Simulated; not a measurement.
# Al4F2 at 8 levels of theory: results, times and hardware

Al4F2 has 6 atoms, and is taken here with a charge of −1 and with spin multiplicity 2. A run at the CCSD(T)/def2-SVPD level (142 basis functions) finished in 88 s, on 4 threads of an Arm Neoverse N1, building on an earlier run.

Neighbour distances: Al–Al 2.52 to 2.73 Å, Al–F 1.73 Å. Single points, computed with an electronic-structure code. Settings: unrestricted; no search from other starts; started from an earlier run. Each run used 4 threads of an Arm Neoverse N1.

| Method | Basis | Energy (hartree) | Correlation energy (hartree) | Wall time | Notes |
| --- | --- | --- | --- | --- | --- |
| LDA | def2-TZVPD (252 functions) | −1164.29552 | – | 5.5 s |  |
| PBE-D4 | def2-TZVPD (252 functions) | −1169.01817 | – | 12 s | also forces |
| r²SCAN-D4 | def2-TZVPD (252 functions) | −1169.54010 | – | 60 s |  |
| BHLYP-D4 | def2-TZVPD (252 functions) | −1169.64224 | – | 47 s |  |
| PBE0-D4 | def2-TZVPD (252 functions) | −1169.08871 | – | 45 s |  |
| ωB97M-V | def2-TZVPD (252 functions) | −1169.60203 | – | 2.6 min |  |
| MP2 | def2-TZVPD (252 functions) | −1167.60502 | −0.79246 | 19 s | 22 frozen orbitals |
| CCSD(T) | def2-SVPD (142 functions) | −1166.94726 | −0.70744 | 88 s | 22 frozen orbitals |

No ratio to PBE-D4/def2-TZVPD is drawn for the higher levels, since the runs differ in settings. ⟨S²⟩ of the unrestricted determinant reaches 1.48, against 0.75 for a pure spin state. The T1 diagnostic reaches 0.061, so coupled cluster is less dependable here than usual.

The CCSD(T)/def2-SVPD run was launched with `dft run in.yaml --threads 4 --pin off --events-out ev --progress --plain --max-ram 4787MiB`.

Times are wall-clock times, each measured once on a shared host, where other jobs can slow it. The program was a development build of December 2026, and later builds may differ in speed. The results hold for the settings shown, and need not be converged.
